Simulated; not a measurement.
The cost of calculations on CuGeSiH5

CuGeSiH5 has 8 atoms, and is taken here as neutral and with spin multiplicity 1. A run at the r²SCAN-D4/def2-SVP level (106 basis functions) finished in 3.3 s, on 2 threads of an Arm Neoverse V1. Every run below took under ten seconds.

Neighbour distances include: Cu–Ge 2.68 Å, Ge–Si 2.37 Å, Cu–Si 2.91 Å, Ge–H 1.61 Å. Single points, computed with an electronic-structure code. Each run used 2 threads of an Arm Neoverse V1.

Method     Basis                     Energy (hartree)  Wall time  Notes
r²SCAN-D4  def2-SVP (106 functions)  −4009.30289       3.3 s      no search from other starts
HF         STO-3G (50 functions)     −3960.47949       2.8 s

No cost ratio is given, since the runs differ in settings.

The r²SCAN-D4/def2-SVP run was launched with:
    dft run input.yaml --threads 2 --pin off --max-ram 4350MiB --events-out events.jsonl --progress --plain --runs-dir runs

Each time is the wall time of a single run on a shared host, where other jobs can slow it. The program was a development build of December 2026, and later builds may differ in speed. Unless noted, its times include a search for a lower state from other starts. The results hold for the settings shown, and need not be converged.
